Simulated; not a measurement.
# What PBE and MP2 cost for Ti2F6

Ti2F6 has 8 atoms, and is taken here as neutral and with spin multiplicity 1. A run at the MP2/def2-TZVP level (276 basis functions) finished in 17 s, on 4 threads of an AMD EPYC 7B13 (Zen 3), building on an earlier run. Every run below took under a minute.

Neighbour distances: Ti–Ti 2.49 Å, Ti–F 1.76 to 1.97 Å. Single points, run with an electronic-structure code. Settings: def2-TZVP (276 functions); no search from other starts; started from an earlier run. Each run used 4 threads of an AMD EPYC 7B13 (Zen 3).

| Method | Energy (hartree) | Correlation energy (hartree) | HOMO–LUMO gap (eV) | Wall time | Notes |
| --- | --- | --- | --- | --- | --- |
| PBE-D4 | −2297.75780 | – | 1.52 | 3.9 s | also forces |
| r²SCAN-D4 | −2298.44584 | – | 1.86 | 6.0 s |  |
| HF | −2294.10168 | – | 9.69 | 5.5 s |  |
| BHLYP-D4 | −2298.40737 | – | 5.99 | 7.5 s |  |
| PBE0-D4 | −2297.73933 | – | 4.07 | 6.5 s |  |
| r²SCAN0-D4 | −2298.26662 | – | 4.31 | 9.0 s |  |
| MP2 | −2296.41118 | −2.30947 | – | 17 s | 16 frozen orbitals |

No ratio to PBE-D4 is drawn for the higher levels, since the runs differ in settings.

The MP2 run was launched with `dft run in.yaml --threads 4 --pin off --events-out ev --progress --plain --max-ram 4787MiB`.

Each time is the wall time of a single run on a host shared with other jobs, which makes it rough. The times of the program are those of a development build of December 2026. The results hold for the settings shown, and need not be converged.
